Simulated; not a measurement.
# MnCl2: results and run times by method

MnCl2 has 3 atoms, and is taken here with a charge of −1 and with spin multiplicity 5, which need not be its ground state. A run at the CCSD(T)/def2-TZVPD level (140 basis functions) took 21 s, on 2 threads of an Intel Xeon 6975P-C (Granite Rapids), building on an earlier run.

Neighbour distances: Mn–Cl 2.17 Å. Single points, computed with an electronic-structure code. Settings: def2-TZVPD (140 functions); unrestricted. Each one ran with 2 threads of an Intel Xeon 6975P-C (Granite Rapids).
- PBE-D4 (no search from other starts; started from an earlier run): 1.8 s; energy −2071.02434 hartree
- r²SCAN-D4 (no search from other starts; started from an earlier run): 3.9 s; energy −2071.55277 hartree
- PBE0-D4: 4.1 s; energy −2071.11452 hartree
- CCSD(T) (15 frozen orbitals; no search from other starts; started from an earlier run): 21 s; energy −2069.86326 hartree, correlation energy −0.83605 hartree

No ratio to PBE-D4 is drawn for r²SCAN-D4, PBE0-D4 or CCSD(T), because of different settings or a start from an earlier run. The highest filled level lies above zero in at least one run, where the extra charge is then held only by the finite basis. ⟨S²⟩ of the unrestricted determinant reaches 6.77, against 6.00 for a pure spin state. The T1 diagnostic reaches 0.045, so coupled cluster is less dependable here than usual.

The CCSD(T) run was launched with `dft run in.yaml --threads 2 --pin off --events-out ev --progress --plain --max-ram 4352MiB`.

Times are wall-clock times, each measured once on a shared host, where other jobs can slow it. The program was a development build of December 2026, and later builds may differ in speed. Unless noted, its times include a search for a lower state from other starts. Results belong to these settings; their convergence is not shown here.
